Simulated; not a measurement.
The cost of calculations on SiH2F

SiH2F has 4 atoms, and is taken here as neutral and with spin multiplicity 2. A run at the CCSD(T)/def2-TZVPP level (101 basis functions) took 6.5 s, on 2 threads of an Arm Neoverse V2. Every run below took under ten seconds.

Neighbour distances: Si–H 1.55 Å, F–H 0.93 Å. No bond of normal length joins HF and SiH, which come within 2.06 Å. Single points, computed with an electronic-structure code. Settings: def2-TZVPP (101 functions); unrestricted. Hardware for each run: 2 threads of an Arm Neoverse V2.

Method     Energy (hartree)  Correlation energy (hartree)  Wall time  Notes
PBE-D4     −390.24551        –                             1.5 s
r²SCAN-D4  −390.41665        –                             3.3 s
B3LYP-D4   −390.51760        –                             1.4 s
PBE0-D4    −390.27096        –                             1.5 s
ωB97M-V    −390.43810        –                             5.5 s
CCSD(T)    −389.89375        −0.39317                      6.5 s      6 frozen orbitals

No ratio to PBE-D4 is drawn for the higher levels, because of different settings or searches for a lower state.

The CCSD(T) run was launched with:
    dft run in.yaml --threads 2 --pin off --events-out ev --progress --plain --max-ram 4352MiB

Each time is the wall time of a single run on a shared host, where other jobs can slow it. The times of the program are those of a development build of December 2026. Unless noted, its times include a search for a lower state from other starts. The results hold for the settings shown, and need not be converged.
